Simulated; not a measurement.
# Timings for Mo31GeS63: r²SCAN and HSE06

The system is a supercell of composition Mo31GeS63. A run at the HSE06 level (95 atoms, 1×1×1 shifted k mesh) took 39 s, on one NVIDIA H100 GPU and 4 threads of an AMD EPYC 7R13 (Zen 3).

Cell: 95 atoms, edges of 12.489, 12.489 and 12.083 Å, angles of 90°, 90° and 120°, 17.18 Å³ per atom. Single points with forces, run with an electronic-structure code. Settings: a 1×1×1 shifted k mesh; no spin polarisation. Each run used one NVIDIA H100 GPU and 4 threads of an AMD EPYC 7R13 (Zen 3).

| Method | Basis | Gap (eV) | Largest force (eV/Å) | Wall time |
| --- | --- | --- | --- | --- |
| r²SCAN | PAW (an earlier set), 500 eV | 0.42 | 0.282 | 4.5 s |
| HSE06 | PAW (an earlier set), 420 eV | 1.01 | 0.592 | 39 s |

No cost ratio is given, since the runs differ in settings.

Times are wall-clock times, each measured once on a shared host, where other jobs can slow it. Other jobs may have used the GPU too. The program was a development build of December 2026, and later builds may differ in speed. Gaps lie between the cell's highest filled and lowest empty level on the k mesh. The results hold for the settings shown, and need not be converged.
